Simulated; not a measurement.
CHAgFSi: results and run times by method

CHAgFSi has 5 atoms, and is taken here as neutral and with spin multiplicity 2. A run at the r²SCAN-D4/def2-SVP level (82 basis functions) finished in 13 s, on 1 thread of an Intel Xeon at 2.5 GHz (Skylake/Cascade Lake).

Neighbour distances include: Ag–Si 2.49 Å, Ag–F 1.98 Å, Ag–C 2.10 Å, Si–C 1.77 Å. Single points, computed with an electronic-structure code. Settings: unrestricted. Each run used 1 thread of an Intel Xeon at 2.5 GHz (Skylake/Cascade Lake).

Method     Basis                    Energy (hartree)  Wall time  Notes
r²SCAN-D4  def2-SVP (82 functions)  −574.65563        13 s       no search from other starts; core potential
HF         STO-3G (47 functions)    −5568.09568       46 s

No cost ratio is given, since the runs differ in settings. ⟨S²⟩ of the unrestricted determinant reaches 1.22, against 0.75 for a pure spin state.

The r²SCAN-D4/def2-SVP run was launched with:
    dft run input.yaml --threads 1 --pin off --max-ram 2610MiB --events-out events.jsonl --progress --plain --runs-dir runs

Each time is the wall time of a single run on a shared host, where other jobs can slow it. The times of the program are those of a development build of December 2026. Unless noted, its times include a search for a lower state from other starts. Results belong to these settings; their convergence is not shown here.
